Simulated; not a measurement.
# BeCd2O at 2 levels of theory: results, times and hardware

The system is a crystal of composition BeCd2O. A run at the r²SCAN level (4 atoms, 12×12×4 k mesh) needed 21 s, on 1 thread of an Intel Xeon at 2.7 GHz. Every run below took under five minutes.

Cell: 4 atoms, space group P3m1, edges of 2.809, 2.809 and 10.756 Å, angles of 90°, 90° and 120°, 18.38 Å³ per atom. Single points with forces and stress, computed with an electronic-structure code. Settings: a 12×12×4 k mesh; no spin polarisation. Hardware for each run: 1 thread of an Intel Xeon at 2.7 GHz.

| Method | Basis | Gap (eV) | Pressure (GPa) | Largest force (eV/Å) | Wall time | Notes |
| --- | --- | --- | --- | --- | --- | --- |
| PBE | PAW, 420 eV | none | 0.0 | 0.001 | 61 s | also bands on a path, DOS, Bader charges and populations |
| r²SCAN | PAW, 500 eV | none | −2.2 | 0.027 | 21 s |  |

No ratio is drawn from the two times, since the runs differ in settings.

The r²SCAN run was launched with `dft run input.yaml --threads 1 --pin off --max-ram 2560MiB --backend cpu --events-out ev --progress --plain --runs-dir out`.

Each time is the wall time of a single run on a host shared with other jobs, which makes it rough. The program was a development build of December 2026, and later builds may differ in speed. The results hold for the settings shown, and need not be converged.
